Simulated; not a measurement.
# The cost of calculations on C4H14I2NiP2

C4H14I2NiP2 has 23 atoms, and is taken here as neutral and with spin multiplicity 3, which need not be its ground state. A run at the MP2/def2-SVP level (245 basis functions) finished in 44 s, on 6 threads of an Intel Xeon at 2.5 GHz, building on an earlier run. Every run below took under five minutes.

Neighbour distances include: Ni–I 2.52 to 2.53 Å, Ni–P 2.24 Å, C–P 1.83 Å, P–H 1.42 Å. Single points, run with an electronic-structure code. Settings: unrestricted; no search from other starts. Hardware for each run: 6 threads of an Intel Xeon at 2.5 GHz.

| Method | Basis | Energy (hartree) | Correlation energy (hartree) | Wall time | Notes |
| --- | --- | --- | --- | --- | --- |
| LDA | def2-TZVP (427 functions) | −2940.03582 | – | 17 s | core potential; started from an earlier run |
| PBE-D4 | def2-TZVP (427 functions) | −2946.79443 | – | 31 s | core potential; started from an earlier run |
| r²SCAN-D4 | def2-TZVP (427 functions) | −2947.66001 | – | 56 s | core potential; started from an earlier run |
| HF | STO-3G (124 functions) | −16023.34394 | – | 28 s |  |
| B3LYP-D4 | def2-TZVP (427 functions) | −2947.89372 | – | 69 s | core potential; started from an earlier run |
| PBE0-D4 | def2-TZVP (427 functions) | −2946.92072 | – | 90 s | core potential; started from an earlier run |
| MP2 | def2-SVP (245 functions) | −2942.31376 | −1.42683 | 44 s | 27 frozen orbitals; core potential; started from an earlier run |

No ratio to PBE-D4/def2-TZVP is drawn for the higher levels, because of different settings or a start from an earlier run. ⟨S²⟩ of the unrestricted determinant reaches 2.94, against 2.00 for a pure spin state.

The MP2/def2-SVP run was launched with `dft run in.yaml --threads 6 --pin off --events-out ev --progress --plain --max-ram 7833MiB`.

Times are wall-clock times, each measured once on a shared host, where other jobs can slow it. The times of the program are those of a development build of December 2026. Results belong to these settings; their convergence is not shown here.
